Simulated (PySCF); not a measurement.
The cost of calculations on C13H20O2

C13H20O2 (SMILES CC(O)CC(CC(C)O)c1ccccc1) has 35 atoms, and is taken here as neutral and with spin multiplicity 1. An NMR calculation at the PBE0/6-31G* level (250 basis functions) needed 82 s in PySCF, on 1 thread of an AMD EPYC 7B13 (Zen 3).

Neighbour distances: C–O 1.41 to 1.42 Å, C–C 1.38 to 1.54 Å, O–H 0.96 Å, C–H 1.08 to 1.10 Å. NMR calculations, computed with PySCF 2.14.0 (with in-house routines). Settings: 6-31G* (250 functions); density fitting. Hardware for each run: 1 thread of an AMD EPYC 7B13 (Zen 3).

Method    Mean C shielding (ppm)  Mean H shielding (ppm)  HOMO–LUMO gap (eV)  Wall time
PBE0      113.3                   29.47                   6.86                82 s
mPW1PW91  112.9                   29.52                   6.87                82 s

Each time is the wall time of a single run on a shared host, where other jobs can slow it. Results belong to these settings; their convergence is not shown here.
